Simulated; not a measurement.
Timings for AlSiNH4ClF: HF and r²SCAN

AlSiNH4ClF (SMILES [F][Al-]1([Cl])[NH2+][SiH2]1) has 9 atoms, and is taken here as neutral and with spin multiplicity 1. A run at the r²SCAN-D4/def2-SVP level (102 basis functions) needed 1.8 s, on 2 threads of an Intel Xeon Platinum 8259CL (Cascade Lake). Every run below took under ten seconds.

Neighbour distances include: Al–Cl 2.03 Å, Al–Si 2.38 Å, Al–F 1.66 Å, Si–N 1.98 Å. Single points, run with an electronic-structure code. Each run used 2 threads of an Intel Xeon Platinum 8259CL (Cascade Lake).

Method     Basis                     Energy (hartree)  Wall time  Notes
r²SCAN-D4  def2-SVP (102 functions)  −1148.71169       1.8 s      no search from other starts
HF         STO-3G (41 functions)     −1133.46735       0.26 s

No ratio is drawn from the two times, since the runs differ in settings.

The r²SCAN-D4/def2-SVP run was launched with:
    dft run input.yaml --threads 2 --pin off --max-ram 4350MiB --events-out events.jsonl --progress --plain --runs-dir runs

Times are wall-clock times, each measured once on a shared host, where other jobs can slow it. The program was a development build of December 2026, and later builds may differ in speed. Unless noted, its times include a search for a lower state from other starts. Results belong to these settings; their convergence is not shown here.
